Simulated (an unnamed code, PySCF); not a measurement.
# C5H6O4 at 4 levels of theory: results, times and hardware

C5H6O4 (SMILES CC1COC(=O)C(=O)O1) has 15 atoms, and is taken here as neutral and with spin multiplicity 1. A run at the CCSD(T)/def2-SVP level (156 basis functions) finished in 67 s in the unnamed code, on 4 threads of an Arm Neoverse V1.

Neighbour distances: C–O 1.20 to 1.45 Å, C–C 1.52 to 1.56 Å, C–H 1.11 Å. Single points, run with the unnamed code. Hardware for each run: 4 threads of an Arm Neoverse V1.

| Method | Basis | Energy (hartree) | Correlation energy (hartree) | Wall time | Notes |
| --- | --- | --- | --- | --- | --- |
| MP2 | def2-TZVPP (363 functions) | −494.20694 | −1.72903 | 13 s | 9 frozen orbitals |
| CCSD(T) | def2-SVP (156 functions) | −493.38046 | −1.48250 | 67 s | 9 frozen orbitals |

No cost ratio is given, since the runs differ in settings.

Another geometry was used too. Neighbour distances: C–O 1.19 to 1.43 Å, C–C 1.52 to 1.55 Å, C–H 1.09 to 1.10 Å. NMR calculation with field gradients and fields on a grid, computed with PySCF 2.14.0 (with in-house routines). Settings: pcSseg-1 (183 functions); density fitting; PBE0. Result: mean C shielding 90.1 ppm, mean H shielding 28.81 ppm, HOMO–LUMO gap 6.29 eV.

Another geometry was used too. Neighbour distances: C–O 1.20 to 1.43 Å, C–C 1.53 to 1.55 Å, C–H 1.09 to 1.10 Å. Single point, run with the unnamed code. Settings: def2-SVP (156 functions); no search from other starts. r²SCAN-D4 took 2.3 s on 4 threads of an Arm Neoverse V1. Result: energy −494.41590 hartree.

The CCSD(T)/def2-SVP run was launched with `dft run input.yaml --threads 4 --pin off --max-ram 7830MiB --events-out events.jsonl --progress --plain --runs-dir runs`.

Each time is the wall time of a single run on a host shared with other jobs, which makes it rough. The times of the unnamed code are those of a development build of December 2026. Unless noted, its times include a search for a lower state from other starts. The results hold for the settings shown, and need not be converged.
